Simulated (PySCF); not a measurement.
# C6H5F3O: results and run times by method

C6H5F3O (SMILES FC(F)(F)Cc1ccoc1) has 15 atoms, and is taken here as neutral and with spin multiplicity 1. An NMR calculation at the PBE0/pcSseg-1 level (195 basis functions) took 51 s in PySCF, on 1 thread of an Intel Xeon 6975P-C (Granite Rapids). Every run below took under a minute.

Neighbour distances: C–F 1.34 Å, C–O 1.34 Å, C–C 1.36 to 1.52 Å, C–H 1.07 to 1.09 Å. NMR calculations, run with PySCF 2.14.0 (with in-house routines). Settings: pcSseg-1 (195 functions); density fitting. Each one ran with 1 thread of an Intel Xeon 6975P-C (Granite Rapids).
- PBE0: 51 s; mean C shielding 68.9 ppm, mean H shielding 26.03 ppm, HOMO–LUMO gap 6.94 eV
- mPW1PW91 (continuum solvent, water): 18 s; mean C shielding 67.4 ppm, mean H shielding 25.77 ppm, HOMO–LUMO gap 6.93 eV

No ratio is drawn from the two times, since the runs differ in settings.

Each time is the wall time of a single run on a host shared with other jobs, which makes it rough. The results hold for the settings shown, and need not be converged.
